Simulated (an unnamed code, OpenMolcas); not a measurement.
C2H4BCl at 8 levels of theory: results, times and hardware

C2H4BCl has 8 atoms, and is taken here with a charge of +1 and with spin multiplicity 2. A run at the CCSD(T)/def2-SVPD level (119 basis functions) took 4.0 min in the unnamed code, on 1 thread of an Arm Neoverse V1.

Neighbour distances include: B–Cl 1.75 Å, C–C 1.34 Å, B–C 1.53 Å, C–H 1.09 Å. Single points, run with the unnamed code. Settings: unrestricted. Each one ran with 1 thread of an Arm Neoverse V1.

Method   Basis                      Energy (hartree)  Correlation energy (hartree)  Wall time  Notes
PBE      def2-SVPD (119 functions)  −562.74939        –                             32 s
SVWN5    def2-SVPD (119 functions)  −560.57439        –                             16 s
r²SCAN   def2-SVPD (119 functions)  −562.98604        –                             71 s
HF       def2-SVPD (119 functions)  −561.71124        –                             24 s
B3LYP    6-31G* (72 functions)      −563.30228        –                             23 s
PBE0     def2-SVPD (119 functions)  −562.79451        –                             48 s
MP2      def2-SVPD (119 functions)  −562.15876        −0.44752                      20 s       8 frozen orbitals
CCSD(T)  def2-SVPD (119 functions)  −562.22846        −0.51721                      4.0 min    8 frozen orbitals

No ratio to PBE/def2-SVPD is drawn for the higher levels, because of different settings or searches for a lower state. MP2/def2-SVPD gives 87 % of the correlation energy of CCSD(T)/def2-SVPD.

The geometry is the same as above. Single points, run with OpenMolcas 26.06. Settings: def2-SVPD (119 functions); unrestricted. Each run used 1 thread of an Intel Xeon Platinum 8259CL (Cascade Lake).

Method  Energy (hartree)
PBE     −562.74759
r²SCAN  −562.98248
HF      −561.71124

The CCSD(T)/def2-SVPD run was launched with:
    dft run input.yaml --threads 1 --pin off --max-ram 3480MiB --events-out events.jsonl --progress --plain --runs-dir runs

Times are wall-clock times, each measured once on a shared host, where other jobs can slow it. The unnamed code was a development build of December 2026, and later builds may differ in speed. Unless noted, its times include a search for a lower state from other starts. The results hold for the settings shown, and need not be converged.
